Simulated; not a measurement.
# CaZn3: results and run times by method

The system is a crystal of composition CaZn3. A run at the r²SCAN level (8 atoms, 6×6×8 k mesh) needed 77 s, on 2 threads of an Intel Xeon at 2.7 GHz.

Cell: 8 atoms, space group P6_3/mmc, edges of 6.488, 6.488 and 4.338 Å, angles of 90°, 90° and 120°, 19.77 Å³ per atom. Single points with forces and stress, run with an electronic-structure code. Settings: no spin polarisation.
- PBE (plane waves to 420 eV with PAW; 3×3×4 mesh): 11 s on 1 thread of an Arm Neoverse N1; no gap, pressure 1.7 GPa, largest force 0.210 eV/Å
- r²SCAN (plane waves to 500 eV with PAW; 6×6×8 mesh; also Bader charges and fields on a grid): 77 s on 2 threads of an Intel Xeon at 2.7 GHz; no gap, pressure −0.2 GPa, largest force 0.049 eV/Å

No cost ratio is given, since the runs differ in hardware and settings.

The r²SCAN run was launched with `dft run input.yaml --threads 2 --pin off --max-ram 4096MiB --backend cpu --events-out ev --progress --plain --runs-dir out`.

Times are wall-clock times, each measured once on a shared host, where other jobs can slow it. The times of the program are those of a development build of December 2026. The results hold for the settings shown, and need not be converged.
